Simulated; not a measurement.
The cost of calculations on In4As3N

The system is a crystal of composition In4As3N. A run at the HSE06 level (8 atoms, 4×4×2 k mesh) finished in 3.5 min, on 4 threads of an Arm Neoverse V2.

Cell: 8 atoms, space group Cm, edges of 7.138, 7.138 and 7.146 Å, angles of 100.2°, 100.2° and 33.5°, 24.71 Å³ per atom. Single points with forces, stress and bands on a path, computed with an electronic-structure code. Settings: no spin polarisation. Hardware for each run: 4 threads of an Arm Neoverse V2.

Method  Basis        k mesh  Gap (eV)  Pressure (GPa)  Largest force (eV/Å)  Wall time  Notes
PBE     PAW, 420 eV  6×6×4   none      2.3             0.094                 25 s       also fields on a grid
r²SCAN  PAW, 500 eV  6×6×4   0.03      0.0             0.001                 32 s
HSE06   PAW, 420 eV  4×4×2   0.14      −0.2            0.119                 3.5 min

No ratio to PBE is drawn for r²SCAN or HSE06, since the runs differ in settings.

Starting cell: 8 atoms, space group Cm, edges of 8.019, 8.019 and 7.204 Å, angles of 116.9°, 116.9° and 30.2°, 25.71 Å³ per atom. Relaxation of cell and atoms, computed with an electronic-structure code. Settings: plane waves to 500 eV with PAW; a 6×6×4 k mesh; no spin polarisation. r²SCAN took 2.1 min on 4 threads of an Arm Neoverse V2. Result: relaxed volume 24.79 Å³/atom, no gap.

The HSE06 run was launched with:
    dft run input.yaml --threads 4 --pin off --max-ram 6451MiB --backend cpu --events-out ev --progress --plain --runs-dir out

Each time is the wall time of a single run on a host shared with other jobs, which makes it rough. The program was a development build of December 2026, and later builds may differ in speed. Gaps are read on the k mesh, which can miss the band edges. The results hold for the settings shown, and need not be converged.
